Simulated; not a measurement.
# Timings for GaBSiH5: HF and r²SCAN

GaBSiH5 (SMILES [BH3-][SiH+][GaH]) has 8 atoms, and is taken here as neutral and with spin multiplicity 2. A run at the r²SCAN-D4/def2-SVP level (89 basis functions) needed 3.9 s, on 2 threads of an Arm Neoverse V2. Every run below took under ten seconds.

Neighbour distances include: Ga–Si 2.51 Å, B–Si 2.06 Å, Ga–H 1.84 Å, Si–H 1.53 Å. Single points, run with an electronic-structure code. Settings: unrestricted. Each one ran with 2 threads of an Arm Neoverse V2.

| Method | Basis | Energy (hartree) | Wall time | Notes |
| --- | --- | --- | --- | --- |
| r²SCAN-D4 | def2-SVP (89 functions) | −2241.67050 | 3.9 s | no search from other starts |
| HF | STO-3G (37 functions) | −2213.70493 | 4.8 s |  |

No ratio is drawn from the two times, since the runs differ in settings. ⟨S²⟩ of the unrestricted determinant reaches 1.70, against 0.75 for a pure spin state.

The r²SCAN-D4/def2-SVP run was launched with `dft run input.yaml --threads 2 --pin off --max-ram 4350MiB --events-out events.jsonl --progress --plain --runs-dir runs`.

Each time is the wall time of a single run on a host shared with other jobs, which makes it rough. The program was a development build of December 2026, and later builds may differ in speed. Unless noted, its times include a search for a lower state from other starts. The results hold for the settings shown, and need not be converged.
